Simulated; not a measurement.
The cost of calculations on LiAg3

The system is a crystal of composition LiAg3. A relaxation of cell and atoms at the r²SCAN level (4 atoms, 12×12×12 k mesh) needed 47 s, on 1 thread of an Intel Xeon 6975P-C (Granite Rapids). Every run below took under a minute.

Starting cell: 4 atoms, space group Fm-3m, edges of 4.645 Å, angles of 60°, 17.72 Å³ per atom. Relaxations of cell and atoms, computed with an electronic-structure code. Settings: a 12×12×12 k mesh; no spin polarisation.

Method  Basis        Relaxed volume (Å³/atom)  Gap (eV)  Wall time  Hardware
PBE     PAW, 420 eV  17.29                     none      50 s       1 thread, Arm Neoverse V1
r²SCAN  PAW, 500 eV  16.74                     none      47 s       1 thread, Intel Xeon 6975P-C (Granite Rapids)

No cost ratio is given, since the runs differ in hardware and settings.

The r²SCAN run was launched with:
    dft run input.yaml --threads 1 --pin off --max-ram 2560MiB --backend cpu --events-out ev --progress --plain --runs-dir out

Each time is the wall time of a single run on a shared host, where other jobs can slow it. The times of the program are those of a development build of December 2026. The results hold for the settings shown, and need not be converged.
